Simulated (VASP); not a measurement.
# The cost of calculations on TaTl

The system is a crystal of composition TaTl. A run at the r²SCAN level (2 atoms, 9×9×7 k mesh) took 1.8 min in VASP, with 1 MPI rank on an AMD EPYC (Zen 5). Every run below took under five minutes.

Cell: 2 atoms, space group P4/mmm, edges of 3.472, 3.472 and 4.290 Å, angles of 90°, 25.86 Å³ per atom. Single points with forces and stress, computed with VASP 6.6.1. Settings: plane waves to 520 eV with PAW (Ta_pv, Tl_d); no spin polarisation. Each one ran with 1 MPI rank on an AMD EPYC (Zen 5).
- PBE (9×9×7 mesh; also fields on a grid): 28 s; no gap, pressure −16.5 GPa
- r²SCAN (9×9×7 mesh; also fields on a grid): 1.8 min; no gap, pressure −19.2 GPa
- r²SCAN (13×13×10 mesh): 4.4 min; no gap, pressure −19.2 GPa

On like hardware and at like settings, r²SCAN (9×9×7 mesh) took about 3.9 times as long as PBE. No ratio to PBE is drawn for r²SCAN (13×13×10 mesh), since the runs differ in settings. The times of r²SCAN (9×9×7 mesh) and r²SCAN (13×13×10 mesh) include a first step with PBE, which took 24 s and 54 s.

Each step of the r²SCAN (9×9×7 mesh) run was launched with `mpirun -np 1 vasp_std > vasp.out`.

Each time is the wall time of a single run on a host shared with other jobs, which makes it rough. The results hold for the settings shown, and need not be converged.
